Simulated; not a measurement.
# The cost of calculations on GaSiNH5Cl3

GaSiNH5Cl3 (SMILES [NH3+][Ga-]([Cl])([Cl])[SiH2]Cl) has 11 atoms, and is taken here as neutral and with spin multiplicity 1. A run at the CCSD(T)/def2-SVP level (143 basis functions) finished in 21 s, on 2 threads of an Intel Xeon 6975P-C (Granite Rapids). Every run below took under a minute.

Neighbour distances include: Ga–Cl 2.19 Å, Ga–Si 2.40 Å, Ga–N 2.08 Å, Si–Cl 2.12 Å. Single points, computed with an electronic-structure code. Each one ran with 2 threads of an Intel Xeon 6975P-C (Granite Rapids).
- MP2 (def2-TZVPP, 317 functions; 30 frozen orbitals): 10 s; energy −3649.48205 hartree, correlation energy −1.14221 hartree
- CCSD(T) (def2-SVP, 143 functions; 30 frozen orbitals): 21 s; energy −3648.41640 hartree, correlation energy −0.96548 hartree

No ratio is drawn from the two times, since the runs differ in settings.

Another geometry was used too. Neighbour distances include: Ga–Cl 2.13 Å, Ga–Si 2.40 Å, Ga–N 2.30 Å, Si–Cl 2.05 Å. Single point, run with an electronic-structure code. Settings: def2-SVP (143 functions); no search from other starts. r²SCAN-D4 took 2.2 s on 2 threads of an Intel Xeon 6975P-C (Granite Rapids). Result: energy −3651.95648 hartree, HOMO–LUMO gap 5.46 eV.

The CCSD(T)/def2-SVP run was launched with `dft run input.yaml --threads 2 --pin off --max-ram 6090MiB --events-out events.jsonl --progress --plain --runs-dir runs`.

Times are wall-clock times, each measured once on a host shared with other jobs, which makes it rough. The program was a development build of December 2026, and later builds may differ in speed. Unless noted, its times include a search for a lower state from other starts. The results hold for the settings shown, and need not be converged.
